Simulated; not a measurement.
The cost of calculations on C4H9F2NSi

C4H9F2NSi (SMILES C[Si]1(F)CC(F)CN1) has 17 atoms, and is taken here as neutral and with spin multiplicity 1. A run at the CCSD(T)/def2-SVP level (161 basis functions) took 74 s, on 4 threads of an Arm Neoverse V1. Every run below took under five minutes.

Neighbour distances include: Si–F 1.64 Å, Si–N 1.72 Å, Si–C 1.86 to 1.88 Å, C–F 1.39 Å. Single points, computed with an electronic-structure code. Hardware for each run: 4 threads of an Arm Neoverse V1.

Method   Basis                       Energy (hartree)  Correlation energy (hartree)  Wall time  Notes
MP2      def2-TZVPP (385 functions)  −700.77675        −1.50220                      14 s       12 frozen orbitals
CCSD(T)  def2-SVP (161 functions)    −699.95650        −1.28072                      74 s       12 frozen orbitals

No cost ratio is given, since the runs differ in settings.

Another geometry was used too. Neighbour distances include: Si–F 1.63 Å, Si–N 1.71 Å, Si–C 1.89 Å, C–F 1.38 Å. Single point, run with an electronic-structure code. Settings: def2-SVP (161 functions); no search from other starts. r²SCAN-D4 took 2.6 s on 4 threads of an Arm Neoverse V1. Result: energy −701.24350 hartree.

The CCSD(T)/def2-SVP run was launched with:
    dft run input.yaml --threads 4 --pin off --max-ram 7830MiB --events-out events.jsonl --progress --plain --runs-dir runs

Times are wall-clock times, each measured once on a host shared with other jobs, which makes it rough. The program was a development build of December 2026, and later builds may differ in speed. Unless noted, its times include a search for a lower state from other starts. Results belong to these settings; their convergence is not shown here.
